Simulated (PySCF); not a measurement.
# Timings for C4H8FN: PBE and PBE0

C4H8FN (SMILES C=C(F)CCN) has 14 atoms, and is taken here as neutral and with spin multiplicity 1. An NMR calculation at the PBE0/pcSseg-1 level (142 basis functions) took 20 s in PySCF, on 1 thread of an Arm Neoverse N1. Every run below took under a minute.

Neighbour distances include: C–F 1.36 Å, C–N 1.45 Å, C–C 1.32 to 1.54 Å, N–H 1.01 Å. NMR calculations, computed with PySCF 2.14.0 (with in-house routines). Settings: pcSseg-1 (142 functions); density fitting. Hardware for each run: 1 thread of an Arm Neoverse N1.
- PBE: 26 s; mean C shielding 91.8 ppm, mean H shielding 28.94 ppm, HOMO–LUMO gap 4.91 eV
- PBE0 (also field gradients): 20 s; mean C shielding 96.5 ppm, mean H shielding 29.03 ppm, HOMO–LUMO gap 7.50 eV

No ratio is drawn from the two times, since the runs differ in settings.

Each time is the wall time of a single run on a shared host, where other jobs can slow it. Results belong to these settings; their convergence is not shown here.
